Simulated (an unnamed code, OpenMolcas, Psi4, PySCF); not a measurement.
# C2H6Te: results and run times by method

C2H6Te (SMILES C[Te]C) has 9 atoms, and is taken here as neutral and with spin multiplicity 1. A run at the CCSD(T)/def2-SVP level (84 basis functions) finished in 22 s in the unnamed code, on 1 thread of an Arm Neoverse V2.

Neighbour distances: C–Te 2.14 Å, C–H 1.09 Å. Single points, run with the unnamed code. Settings: def2-SVP (84 functions); core potential. Hardware for each run: 1 thread of an Arm Neoverse V2.

| Method | Energy (hartree) | Correlation energy (hartree) | HOMO–LUMO gap (eV) | Wall time | Notes |
| --- | --- | --- | --- | --- | --- |
| PBE | −347.63769 | – | 3.55 | 6.0 s |  |
| revPBE | −347.78606 | – | 3.59 | 5.7 s |  |
| r²SCAN | −347.81507 | – | 3.99 | 11 s |  |
| HF | −346.14709 | – | 11.02 | 4.5 s |  |
| B3LYP | −347.85816 | – | 5.01 | 7.8 s |  |
| HSE06 | −347.66917 | – | 4.69 | 7.5 s |  |
| PBE0 | −347.67618 | – | 5.46 | 7.5 s |  |
| B2PLYP | −347.38028 | – | – | 9.9 s | 6 frozen orbitals |
| MP2 | −346.56462 | −0.41753 | – | 3.3 s | 6 frozen orbitals |
| RPA@PBE | −346.83039 | −0.70702 | – | 12 s | 6 frozen orbitals |
| CCSD(T) | −346.62046 | −0.47337 | – | 22 s | 6 frozen orbitals |

With matching settings and hardware, r²SCAN took about 1.7 times as long as PBE, PBE0 about 1.2 times and MP2 about 0.55 times. A ratio under one can come from fewer iterations or a quieter host. No ratio to PBE is drawn for some of the others, because of different settings or possibly different loads on the hosts. MP2 gives 88 % of the correlation energy of CCSD(T).

The geometry is the same as above. Single points, run with Psi4 1.11. Settings: def2-SVP (84 functions); core potential.

| Method | Energy (hartree) | Correlation energy (hartree) | HOMO–LUMO gap (eV) | Dipole (D) | Notes |
| --- | --- | --- | --- | --- | --- |
| PBE | −347.63769 | – | 3.55 | 1.20 |  |
| r²SCAN | −347.81532 | – | 3.99 | 1.29 | also forces |
| HF | −346.14709 | – | 11.02 | 1.33 |  |
| B3LYP | −347.85815 | – | 5.01 | 1.16 |  |
| B2PLYP | −347.38024 | – | – | – | 6 frozen orbitals; density fitting for correlation |
| MP2 | −346.56462 | −0.41753 | – | – | 6 frozen orbitals |
| MP3 | −346.60037 | −0.45328 | – | – | 6 frozen orbitals |
| CCSD | −346.60698 | −0.45988 | – | – | 6 frozen orbitals |

MP2 gives 91 % of the correlation energy of CCSD.

The geometry is the same as above. Single points, computed with PySCF 2.14.0. Settings: def2-SVP (84 functions); core potential. Each run used 1 thread of an Intel Xeon at 2.7 GHz.

| Method | Energy (hartree) | Correlation energy (hartree) | HOMO–LUMO gap (eV) | Dipole (D) | Notes |
| --- | --- | --- | --- | --- | --- |
| PBE | −347.63769 | – | 3.55 | 1.20 |  |
| r²SCAN | −347.81506 | – | 3.99 | 1.29 |  |
| PBE0 | −347.67618 | – | 5.46 | 1.24 |  |
| B2PLYP | −347.38028 | – | – | – | 6 frozen orbitals |
| CCSD(T) | −346.62046 | −0.47337 | – | – | 6 frozen orbitals |

The geometry is the same as above. Single points, computed with OpenMolcas 26.06. Settings: def2-SVP (84 functions); core potential. Hardware for each run: 1 thread of an Intel Xeon Platinum 8259CL (Cascade Lake).

| Method | Energy (hartree) | Correlation energy (hartree) | HOMO–LUMO gap (eV) | Dipole (D) | Notes |
| --- | --- | --- | --- | --- | --- |
| PBE | −347.63768 | – | 3.55 | 1.20 | also forces |
| r²SCAN | −347.81511 | – | 3.99 | 1.29 | also forces |
| HF | −346.14709 | – | 11.02 | 1.33 | also forces |
| B3LYP | −347.85815 | – | 5.01 | 1.16 | also forces |
| B2PLYP | −347.38028 | – | – | – | 6 frozen orbitals |
| MP2 | −346.56462 | −0.41753 | – | – | 6 frozen orbitals |
| CCSD(T) | −346.62046 | −0.47337 | – | – | 6 frozen orbitals |

MP2 gives 88 % of the correlation energy of CCSD(T).

The CCSD(T) (unnamed code) run was launched with `dft run input.yaml --threads 1 --pin off --max-ram 3480MiB --events-out events.jsonl --progress --plain --runs-dir runs`.

Times are wall-clock times, each measured once on a shared host, where other jobs can slow it. The unnamed code was a development build of December 2026, and later builds may differ in speed. Unless noted, its times include a search for a lower state from other starts. The results hold for the settings shown, and need not be converged.
